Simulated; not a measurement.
# C7H7F2: results and run times by method

C7H7F2 (SMILES FC(F)C1=C[CH+]CC=C1) has 16 atoms, and is taken here with a charge of +1 and with spin multiplicity 1. A run at the CCSD(T)/def2-SVP level (161 basis functions) needed 69 s, on 4 threads of an Arm Neoverse V1. Every run below took under five minutes.

Neighbour distances: C–F 1.35 Å, C–C 1.37 to 1.52 Å, C–H 1.09 to 1.12 Å. Single points, run with an electronic-structure code. Hardware for each run: 4 threads of an Arm Neoverse V1.
- MP2 (def2-TZVPP, 377 functions; 9 frozen orbitals): 14 s; energy −469.50827 hartree, correlation energy −1.57655 hartree
- CCSD(T) (def2-SVP, 161 functions; 9 frozen orbitals): 69 s; energy −468.75109 hartree, correlation energy −1.36409 hartree

No cost ratio is given, since the runs differ in settings.

Another geometry was used too. Neighbour distances: C–F 1.34 Å, C–C 1.37 to 1.51 Å, C–H 1.08 to 1.11 Å. Single point, run with an electronic-structure code. Settings: def2-SVP (161 functions); no search from other starts. r²SCAN-D4 took 2.5 s on 4 threads of an Arm Neoverse V1. Result: energy −469.74050 hartree.

The CCSD(T)/def2-SVP run was launched with `dft run input.yaml --threads 4 --pin off --max-ram 7830MiB --events-out events.jsonl --progress --plain --runs-dir runs`.

Times are wall-clock times, each measured once on a host shared with other jobs, which makes it rough. The times of the program are those of a development build of December 2026. Unless noted, its times include a search for a lower state from other starts. Results belong to these settings; their convergence is not shown here.
